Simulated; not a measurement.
# The cost of calculations on TbCuGe

The system is a crystal of composition TbCuGe. A run at the r²SCAN level (6 atoms, 8×8×4 k mesh) took 2.2 min, on 4 threads of an Arm Neoverse V1. Every run below took under five minutes.

Cell: 6 atoms, space group P6_3mc, edges of 4.252, 4.252 and 7.514 Å, angles of 90°, 90° and 120°, 19.61 Å³ per atom. Single points with forces and stress, computed with an electronic-structure code. Settings: an 8×8×4 k mesh. Each one ran with 4 threads of an Arm Neoverse V1.
- PBE (plane waves to 420 eV with PAW; no spin polarisation): 20 s; no gap, pressure 0.5 GPa, largest force 0.064 eV/Å
- r²SCAN (plane waves to 500 eV with PAW; spin-polarised; also populations and fields on a grid): 2.2 min; no gap, pressure −2.2 GPa, net moment 12.03 μB

No cost ratio is given, since the runs differ in settings.

The r²SCAN run was launched with `dft run input.yaml --threads 4 --pin off --max-ram 7168MiB --backend cpu --events-out ev --progress --plain --runs-dir out`.

Times are wall-clock times, each measured once on a host shared with other jobs, which makes it rough. The times of the program are those of a development build of December 2026. With spin, its times can include a search for a lower state. Some runs may not have reached the lowest state. Results belong to these settings; their convergence is not shown here.
